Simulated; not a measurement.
# The cost of calculations on CH4FInS

CH4FInS (SMILES [CH3][In]([F])[SH]) has 8 atoms, and is taken here as neutral and with spin multiplicity 3, which need not be its ground state. A run at the PBE0/def2-TZVPD level (215 basis functions) needed 4.2 min, on 1 thread of an AMD EPYC (Zen 3). Every run below took under five minutes.

Neighbour distances include: In–S 2.37 Å, In–F 1.96 Å, In–C 2.13 Å, S–H 1.34 Å. Single points, computed with an electronic-structure code. Settings: STO-3G (50 functions); restricted open-shell. Each one ran with 4 threads of an Arm Neoverse V1.
- RPBE-D3(BJ)-ATM (no search from other starts; also forces): 1.2 s; energy −6216.74895 hartree, dipole 1.20 D
- r²SCAN: 9.0 s; energy −6217.09239 hartree

No ratio is drawn from the two times, since the runs differ in settings.

Another geometry was used too. Neighbour distances include: In–S 2.44 Å, In–F 2.00 Å, In–C 2.19 Å, S–H 1.37 Å. Single point, run with an electronic-structure code. Settings: def2-TZVPD (215 functions); unrestricted; core potential. PBE0 took 4.2 min on 1 thread of an AMD EPYC (Zen 3). Result: energy −728.37766 hartree.

The PBE0/def2-TZVPD run was launched with `dft run input.yaml --threads 1 --pin off --max-ram 2610MiB --events-out events.jsonl --progress --plain --runs-dir runs`.

Times are wall-clock times, each measured once on a shared host, where other jobs can slow it. The times of the program are those of a development build of December 2026. Unless noted, its times include a search for a lower state from other starts. The results hold for the settings shown, and need not be converged.
